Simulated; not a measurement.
# The cost of calculations on C2H7BO3

C2H7BO3 has 13 atoms, and is taken here with a charge of −1 and with spin multiplicity 2. A run at the B2PLYP/cc-pVTZ level (278 basis functions) finished in 30 s, on 4 threads of an Intel Xeon 6975P-C (Granite Rapids). Every run below took under five minutes.

Neighbour distances: C–O 1.41 Å, B–O 1.36 to 1.37 Å, O–H 0.96 Å, C–H 1.09 Å. Single points with forces, computed with an electronic-structure code. Settings: unrestricted. Each one ran with 4 threads of an Intel Xeon 6975P-C (Granite Rapids).

| Method | Basis | Energy (hartree) | Wall time | Notes |
| --- | --- | --- | --- | --- |
| HF | aug-cc-pVTZ (437 functions) | −329.33886 | 2.1 min |  |
| B2PLYP | cc-pVTZ (278 functions) | −330.87324 | 30 s | 6 frozen orbitals |

No ratio is drawn from the two times, since the runs differ in settings.

The B2PLYP/cc-pVTZ run was launched with `dft run in.yaml --threads 4 --pin off --events-out ev --progress --plain --max-ram 10444MiB`.

Each time is the wall time of a single run on a host shared with other jobs, which makes it rough. The times of the program are those of a development build of December 2026. Unless noted, its times include a search for a lower state from other starts. The results hold for the settings shown, and need not be converged.
